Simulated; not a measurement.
# How long does CCSD(T) take for C6H5NS?

C6H5NS (SMILES C#Cc1cnc(C)s1) has 13 atoms, and is taken here as neutral and with spin multiplicity 1. A run at the CCSD(T)/def2-SVP level (141 basis functions) needed 52 s, on 2 threads of an Arm Neoverse V1. Every run below took under a minute.

Neighbour distances: C–S 1.75 to 1.76 Å, C–N 1.30 to 1.36 Å, C–C 1.21 to 1.50 Å, C–H 1.07 to 1.10 Å. Single points, run with an electronic-structure code. Each run used 2 threads of an Arm Neoverse V1.

| Method | Basis | Energy (hartree) | Correlation energy (hartree) | Wall time | Notes |
| --- | --- | --- | --- | --- | --- |
| MP2 | def2-TZVPP (329 functions) | −683.45049 | −1.31313 | 19 s | 12 frozen orbitals |
| CCSD(T) | def2-SVP (141 functions) | −682.84423 | −1.16505 | 52 s | 12 frozen orbitals |

No cost ratio is given, since the runs differ in settings.

Another geometry was used too. Neighbour distances: C–S 1.74 to 1.76 Å, C–N 1.28 to 1.35 Å, C–C 1.20 to 1.48 Å, C–H 1.05 to 1.09 Å. Single point, computed with an electronic-structure code. Settings: def2-SVP (141 functions); no search from other starts. r²SCAN-D4 took 3.6 s on 2 threads of an Arm Neoverse V1. Result: energy −683.99328 hartree, HOMO–LUMO gap 3.87 eV.

The CCSD(T)/def2-SVP run was launched with `dft run input.yaml --threads 2 --pin off --max-ram 5220MiB --events-out events.jsonl --progress --plain --runs-dir runs`.

Each time is the wall time of a single run on a shared host, where other jobs can slow it. The program was a development build of December 2026, and later builds may differ in speed. Unless noted, its times include a search for a lower state from other starts. Results belong to these settings; their convergence is not shown here.
